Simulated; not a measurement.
# How long does RPA@PBE take for C6H9MnO3S6?

C6H9MnO3S6 has 25 atoms, and is taken here as neutral and with spin multiplicity 3, which need not be its ground state. A run at the RPA@PBE/def2-SVP level (310 basis functions) took 11 s, on one NVIDIA H100 GPU and 2 threads of an AMD EPYC 7R13 (Zen 3), building on an earlier run. Every run below took under a minute.

Neighbour distances: Mn–S 2.35 to 2.36 Å, C–S 1.69 to 1.71 Å, C–O 1.32 to 1.43 Å, C–H 1.10 Å. Single points, computed with an electronic-structure code. Settings: unrestricted; no search from other starts. Each run used one NVIDIA H100 GPU and 2 threads of an AMD EPYC 7R13 (Zen 3).

| Method | Basis | Energy (hartree) | Correlation energy (hartree) | Wall time | Notes |
| --- | --- | --- | --- | --- | --- |
| PBE-D4 | def2-TZVP (600 functions) | −3998.56576 | – | 6.5 s | density fitting; started from an earlier run |
| revPBE-D4 | def2-TZVP (600 functions) | −3999.73156 | – | 8.0 s | density fitting; started from an earlier run |
| r²SCAN-D4 | def2-TZVP (600 functions) | −3999.87911 | – | 11 s | density fitting; started from an earlier run |
| HF | 6-31G (204 functions) | −3991.29370 | – | 8.5 s |  |
| CAM-B3LYP-D4 | def2-TZVP (600 functions) | −4000.18629 | – | 17 s | density fitting; started from an earlier run |
| PBE0-D4 | def2-TZVP (600 functions) | −3998.72595 | – | 13 s | density fitting; started from an earlier run |
| r²SCANh-D4 | def2-TZVP (600 functions) | −3999.80824 | – | 16 s | density fitting; started from an earlier run |
| MP2 | def2-SVP (310 functions) | −3993.20804 | −2.49203 | 12 s | 44 frozen orbitals; started from an earlier run |
| RPA@PBE | def2-SVP (310 functions) | −3994.46036 | −4.02547 | 11 s | 44 frozen orbitals; started from an earlier run |

No ratio to PBE-D4/def2-TZVP is drawn for the higher levels, because of different settings or a start from an earlier run. ⟨S²⟩ of the unrestricted determinant reaches 2.45, against 2.00 for a pure spin state.

The RPA@PBE/def2-SVP run was launched with `dft run in.yaml --threads 2 --pin off --events-out ev --progress --plain --max-ram 22528MiB --backend cuda --devices 0, --max-vram 18GiB`.

Times are wall-clock times, each measured once on a shared host, where other jobs can slow it. Other jobs may have used the GPU too. The program was a development build of December 2026, and later builds may differ in speed. Results belong to these settings; their convergence is not shown here.
